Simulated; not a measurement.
# The cost of calculations on Zn7H20Se7

Zn7H20Se7 has 34 atoms, and is taken here with a charge of +1 and with spin multiplicity 2. A run at the PBE0-D4/def2-TZVP level (792 basis functions) finished in 27 s, on one NVIDIA H100 GPU and 4 threads of an AMD EPYC 7R13 (Zen 3). Every run below took under a minute.

Neighbour distances: Zn–Se 2.47 to 2.70 Å, Zn–Zn 2.63 to 2.98 Å, Se–H 1.47 to 1.49 Å, Zn–H 1.55 to 1.81 Å. No bond of normal length joins Zn6H13Se4 and ZnH7Se3, which come within 3.15 Å. Single points, computed with an electronic-structure code. Settings: def2-TZVP (792 functions); unrestricted; no search from other starts; density fitting. Each run used one NVIDIA H100 GPU and 4 threads of an AMD EPYC 7R13 (Zen 3).

| Method | Energy (hartree) | Wall time | Notes |
| --- | --- | --- | --- |
| PBE-D4 | −29274.15157 | 23 s | started from an earlier run |
| PBE0-D4 | −29274.81851 | 27 s |  |

No cost ratio is given, since the runs differ in settings.

The PBE0-D4 run was launched with `dft run in.yaml --threads 4 --pin off --events-out ev --progress --plain --max-ram 66560MiB --backend cuda --devices 0, --max-vram 37GiB`.

Times are wall-clock times, each measured once on a shared host, where other jobs can slow it. Other jobs may have used the GPU too. The program was a development build of December 2026, and later builds may differ in speed. The results hold for the settings shown, and need not be converged.
